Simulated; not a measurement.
# How long does HSE06 take for VZn16Sn15P32?

The system is a supercell of composition VZn16Sn15P32 with a charge of −1 per cell. A run at the HSE06 level (64 atoms, 1×1×1 shifted k mesh) needed 34 s, on one NVIDIA GB200 GPU and 8 threads of an Arm Neoverse V2. Every run below took under a minute.

Cell: 64 atoms, edges of 11.244, 11.244 and 11.281 Å, angles of 90°, 22.28 Å³ per atom. Single point with forces, populations and analysis of states, run with an electronic-structure code. Settings: plane waves to 420 eV with PAW; a 1×1×1 shifted k mesh; no spin polarisation; symmetry off. HSE06 took 34 s on one NVIDIA GB200 GPU and 8 threads of an Arm Neoverse V2. Result: gap 1.55 eV, largest force 0.716 eV/Å.

The forces show that the atoms are well away from equilibrium.

Starting cell: 64 atoms, edges of 11.244, 11.244 and 11.281 Å, angles of 90°, 22.28 Å³ per atom. Its atoms' positions may differ from those above. Relaxation of the atoms, computed with an electronic-structure code. Further output: populations. Settings: plane waves to 420 eV with PAW; a 1×1×1 shifted k mesh; spin-polarised; symmetry off. PBEsol took 8.6 s on one NVIDIA GB200 GPU and 8 threads of an Arm Neoverse V2. Result: gap 0.66 eV, net moment 2.00 μB.

The HSE06 run was launched with `dft run in.yaml --threads 8 --pin off --max-ram 118750MiB --runs-dir r --events-out ev --progress --plain --backend cuda --devices 0, --max-vram 170GiB`.

Each time is the wall time of a single run on a shared host, where other jobs can slow it. Other jobs may have used the GPU too. The times of the program are those of a development build of December 2026. With spin, its times can include a search for a lower state. Gaps lie between the cell's highest filled and lowest empty level on the k mesh. Results belong to these settings; their convergence is not shown here.
